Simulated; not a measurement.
# CH2OS2Si at 2 levels of theory: results, times and hardware

CH2OS2Si (SMILES O=C1[SiH2]SS1) has 7 atoms, and is taken here as neutral and with spin multiplicity 3, which need not be its ground state. A run at the B3LYP-D3(BJ)/def2-mTZVPP level (134 basis functions) took 15 s, on 2 threads of an Intel Xeon Platinum 8375C (Ice Lake). Every run below took under a minute.

Neighbour distances include: S–S 2.11 Å, Si–S 2.15 Å, C–S 1.81 Å, Si–C 1.93 Å. Single point, run with an electronic-structure code. Settings: def2-mTZVP (115 functions); unrestricted. revPBE-D3(BJ) took 5.5 s on 2 threads of an Intel Xeon Platinum 8375C (Ice Lake). Result: energy −1200.16753 hartree.

Another geometry was used too. Neighbour distances include: S–S 1.94 Å, Si–S 1.99 to 2.56 Å, C–S 1.72 Å, Si–C 1.75 Å. No bond of normal length joins CHOS2Si and H, which come within 1.85 Å. The geometry need not be a minimum. Single point with forces, run with an electronic-structure code. Settings: def2-mTZVPP (134 functions); unrestricted. B3LYP-D3(BJ) took 15 s on 2 threads of an Intel Xeon Platinum 8375C (Ice Lake). Result: energy −1200.36056 hartree, dipole 2.62 D.

The B3LYP-D3(BJ)/def2-mTZVPP run was launched with `dft run in.yaml --threads 2 --pin off --events-out ev --progress --plain --max-ram 4352MiB`.

Each time is the wall time of a single run on a host shared with other jobs, which makes it rough. The times of the program are those of a development build of December 2026. Unless noted, its times include a search for a lower state from other starts. The results hold for the settings shown, and need not be converged.
